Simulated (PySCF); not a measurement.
# Timings for GaI2Cl: PBE, CCSD(T) and more

GaI2Cl has 4 atoms, and is taken here as neutral and with spin multiplicity 1. A run at the CCSD(T)/def2-SVP level (102 basis functions) took 71 s in PySCF, on 8 threads of an Intel Xeon Platinum 8259CL (Cascade Lake).

Neighbour distances: Ga–I 2.46 Å, Ga–Cl 2.13 Å. Single points, run with PySCF 2.14.0. Settings: density fitting; core potential. Each run used 8 threads of an Intel Xeon Platinum 8259CL (Cascade Lake).

| Method | Basis | Energy (hartree) | Correlation energy (hartree) | HOMO–LUMO gap (eV) | Dipole (D) | Wall time | Notes |
| --- | --- | --- | --- | --- | --- | --- | --- |
| PBE-D4 | def2-TZVPP (190 functions) | −2980.15759 | – | 3.67 | 0.85 | 20 s |  |
| SVWN5 | def2-TZVPP (190 functions) | −2975.35422 | – | 3.54 | 0.86 | 19 s |  |
| r²SCAN-D4 | def2-TZVPP (190 functions) | −2980.85062 | – | 4.18 | 0.86 | 30 s |  |
| B3LYP-D4 | def2-TZVPP (190 functions) | −2980.91658 | – | 5.09 | 0.86 | 15 s |  |
| PBE0-D4 | def2-TZVPP (190 functions) | −2980.28612 | – | 5.63 | 0.86 | 12 s |  |
| ωB97M-V | def2-TZVPP (190 functions) | −2980.49702 | – | 9.55 | 0.80 | 37 s |  |
| PBE-QIDH | def2-TZVPP (190 functions) | −2979.55758 | – | – | – | 11 s | 22 frozen orbitals |
| MP2 | def2-TZVPP (190 functions) | −2977.65347 | −1.38733 | – | – | 5.4 s | 22 frozen orbitals |
| CCSD(T) | def2-SVP (102 functions) | −2976.43841 | −0.59765 | – | – | 71 s | 22 frozen orbitals |

At the same numerical settings on the same kind of machine, ωB97M-V/def2-TZVPP took about 1.8 times as long as PBE-D4/def2-TZVPP, PBE-QIDH/def2-TZVPP about 0.55 times and MP2/def2-TZVPP about 0.27 times. A ratio under one can come from fewer iterations or a quieter host. No ratio to PBE-D4/def2-TZVPP is drawn for CCSD(T)/def2-SVP, since the runs differ in settings.

The CCSD(T)/def2-SVP run was launched with `python input.py`.

Times are wall-clock times, each measured once on a host shared with other jobs, which makes it rough. The results hold for the settings shown, and need not be converged.
